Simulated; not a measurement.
# What MP2 and CCSD(T) cost for C4H9AlGe

C4H9AlGe has 15 atoms, and is taken here as neutral and with spin multiplicity 1. A run at the CCSD(T)/def2-SVP level (151 basis functions) needed 17 s, on 2 threads of an Intel Xeon 6975P-C (Granite Rapids).

Neighbour distances include: Ge–C 1.96 Å, Al–C 1.95 to 1.96 Å, C–C 1.31 to 1.32 Å, Ge–H 1.54 to 1.55 Å. Single points, run with an electronic-structure code. Each one ran with 2 threads of an Intel Xeon 6975P-C (Granite Rapids).
- MP2 (def2-TZVPP, 340 functions; 18 frozen orbitals): 10 s; energy −2474.99590 hartree, correlation energy −0.98782 hartree
- CCSD(T) (def2-SVP, 151 functions; 18 frozen orbitals): 17 s; energy −2474.40767 hartree, correlation energy −0.92025 hartree

No cost ratio is given, since the runs differ in settings.

The CCSD(T)/def2-SVP run was launched with `dft run input.yaml --threads 2 --pin off --max-ram 5220MiB --events-out events.jsonl --progress --plain --runs-dir runs`.

Each time is the wall time of a single run on a shared host, where other jobs can slow it. The times of the program are those of a development build of December 2026. Unless noted, its times include a search for a lower state from other starts. Results belong to these settings; their convergence is not shown here.
